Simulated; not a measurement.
# The cost of calculations on AlN2H3S

AlN2H3S (SMILES N#[N+][AlH2-][SH]) has 7 atoms, and is taken here as neutral and with spin multiplicity 3, which need not be its ground state. A run at the PBE0/def2-TZVPD level (190 basis functions) finished in 27 s, on 2 threads of an Arm Neoverse V2.

Neighbour distances include: Al–S 2.22 Å, Al–N 2.24 Å, N–N 1.11 Å, S–H 1.36 Å. Single point, computed with an electronic-structure code. Settings: def2-TZVPD (190 functions); unrestricted. PBE0 took 27 s on 2 threads of an Arm Neoverse V2. Result: energy −751.47793 hartree.

Another geometry was used too. Neighbour distances include: Al–S 2.22 Å, Al–N 1.95 Å, N–N 1.10 Å, S–H 1.33 Å. Single point, computed with an electronic-structure code. Settings: def2-SVP (79 functions); unrestricted; no search from other starts. r²SCAN-D4 took 3.0 s on 2 threads of an Arm Neoverse V2. Result: energy −751.40103 hartree.

The PBE0/def2-TZVPD run was launched with `dft run input.yaml --threads 2 --pin off --max-ram 4350MiB --events-out events.jsonl --progress --plain --runs-dir runs`.

Times are wall-clock times, each measured once on a host shared with other jobs, which makes it rough. The times of the program are those of a development build of December 2026. Unless noted, its times include a search for a lower state from other starts. Results belong to these settings; their convergence is not shown here.
